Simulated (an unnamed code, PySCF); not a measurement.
# Timings for GeSi2NH9: BLYP, CCSD(T) and more

GeSi2NH9 (SMILES [SiH3][N]([SiH3])[GeH3]) has 13 atoms, and is taken here as neutral and with spin multiplicity 1. A run at the CCSD(T)/def2-TZVPP level (289 basis functions) finished in 5.2 min in the unnamed code, on 4 threads of an Arm Neoverse V1.

Neighbour distances: Ge–N 1.86 Å, Si–N 1.73 Å, Ge–H 1.54 Å, Si–H 1.49 Å. Single points, computed with the unnamed code. Each run used 4 threads of an Arm Neoverse V1.

| Method | Basis | Energy (hartree) | Correlation energy (hartree) | HOMO–LUMO gap (eV) | Dipole (D) | Wall time | Notes |
| --- | --- | --- | --- | --- | --- | --- | --- |
| BLYP-D4 | def2-TZVPP (289 functions) | −2716.26340 | – | 5.04 | – | 3.0 s |  |
| revPBE-D4 | def2-TZVPP (289 functions) | −2715.95108 | – | 5.07 | – | 3.0 s |  |
| B97M-V | def2-TZVPP (289 functions) | −2715.68965 | – | 5.57 | – | 13 s |  |
| r²SCAN-D4 | def2-TZVPP (289 functions) | −2716.13593 | – | 5.57 | 0.80 | 7.0 s | also forces |
| CAM-B3LYP-D4 | def2-TZVPP (289 functions) | −2716.34872 | – | 9.49 | – | 6.0 s |  |
| HSE06-D4 | def2-TZVPP (289 functions) | −2715.64161 | – | 6.34 | – | 6.0 s |  |
| PBE0-D4 | def2-TZVPP (289 functions) | −2715.65891 | – | 7.11 | – | 5.0 s |  |
| PBE-QIDH | def2-TZVPP (289 functions) | −2715.15298 | – | – | – | 9.0 s | 20 frozen orbitals |
| MP2 | def2-QZVPP (556 functions) | −2714.11052 | −1.02928 | – | – | 39 s | 20 frozen orbitals |
| RPA@PBE | def2-TZVPP (289 functions) | −2714.23170 | −1.29201 | – | – | 7.5 s | 20 frozen orbitals |
| CCSD(T) | def2-TZVPP (289 functions) | −2713.83358 | −0.81639 | – | – | 5.2 min | 20 frozen orbitals |

At the same numerical settings on the same kind of machine, PBE-QIDH/def2-TZVPP took about 3.0 times as long as BLYP-D4/def2-TZVPP, RPA@PBE/def2-TZVPP about 2.5 times and CCSD(T)/def2-TZVPP about 100 times. No ratio to BLYP-D4/def2-TZVPP is drawn for r²SCAN-D4/def2-TZVPP or MP2/def2-QZVPP, since the runs differ in settings.

Another geometry was used too. Neighbour distances: Ge–N 1.83 Å, Si–N 1.74 Å, Ge–H 1.50 Å, Si–H 1.46 to 1.47 Å. TDDFT calculations with polarisability, run with PySCF 2.14.0 (with in-house routines). Settings: density fitting. Each run used 1 thread of an Arm Neoverse V1.

| Method | Basis | Lowest singlet excitation (eV) | HOMO–LUMO gap (eV) | Notes |
| --- | --- | --- | --- | --- |
| OPBE | Sadlej pVTZ (233 functions) | 5.15 | 5.08 | 6 singlets and 5 triplets |
| PBE0 | def2-SVPD (178 functions) | 5.73 | 7.08 | 6 singlets and 2 triplets |

The CCSD(T)/def2-TZVPP run was launched with `dft run in.yaml --threads 4 --pin off --events-out ev --progress --plain --max-ram 10444MiB`.

Times are wall-clock times, each measured once on a host shared with other jobs, which makes it rough. The unnamed code was a development build of December 2026, and later builds may differ in speed. Unless noted, its times include a search for a lower state from other starts. Results belong to these settings; their convergence is not shown here.
